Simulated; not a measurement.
# How long does CCSD(T) take for C5H6AlF3?

C5H6AlF3 has 15 atoms, and is taken here as neutral and with spin multiplicity 1. A run at the CCSD(T)/def2-SVP level (160 basis functions) needed 2.1 min, on 2 threads of an Arm Neoverse V1. Every run below took under five minutes.

Neighbour distances include: Al–C 1.98 to 2.29 Å, C–F 1.34 to 1.35 Å, C–C 1.28 to 1.49 Å, Al–H 1.58 Å. Single points, run with an electronic-structure code. Each run used 2 threads of an Arm Neoverse V1.
- MP2 (def2-TZVPP, 374 functions; 13 frozen orbitals): 26 s; energy −734.86560 hartree, correlation energy −1.62683 hartree
- CCSD(T) (def2-SVP, 160 functions; 13 frozen orbitals): 2.1 min; energy −733.93561 hartree, correlation energy −1.37171 hartree

No ratio is drawn from the two times, since the runs differ in settings.

The CCSD(T)/def2-SVP run was launched with `dft run input.yaml --threads 2 --pin off --max-ram 5220MiB --events-out events.jsonl --progress --plain --runs-dir runs`.

Each time is the wall time of a single run on a host shared with other jobs, which makes it rough. The program was a development build of December 2026, and later builds may differ in speed. Unless noted, its times include a search for a lower state from other starts. The results hold for the settings shown, and need not be converged.
